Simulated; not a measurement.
# What HF and r²SCAN cost for C2HGeSi

C2HGeSi (SMILES C#[C][Ge]#[Si]) has 5 atoms, and is taken here as neutral and with spin multiplicity 2. A run at the r²SCAN-D4/def2-SVP level (83 basis functions) needed 3.3 s, on 1 thread of an Intel Xeon 6975P-C (Granite Rapids). Every run below took under ten seconds.

Neighbour distances: Ge–Si 2.36 Å, Ge–C 1.95 Å, C–C 1.21 Å, C–H 1.06 Å. Single points, run with an electronic-structure code. Settings: unrestricted. Each run used 1 thread of an Intel Xeon 6975P-C (Granite Rapids).
- r²SCAN-D4 (def2-SVP, 83 functions; no search from other starts): 3.3 s; energy −2442.66048 hartree
- HF (STO-3G, 38 functions): 2.0 s; energy −2412.53929 hartree

No cost ratio is given, since the runs differ in settings. ⟨S²⟩ of the unrestricted determinant reaches 0.98, against 0.75 for a pure spin state.

The r²SCAN-D4/def2-SVP run was launched with `dft run input.yaml --threads 1 --pin off --max-ram 2610MiB --events-out events.jsonl --progress --plain --runs-dir runs`.

Each time is the wall time of a single run on a shared host, where other jobs can slow it. The times of the program are those of a development build of December 2026. Unless noted, its times include a search for a lower state from other starts. Results belong to these settings; their convergence is not shown here.
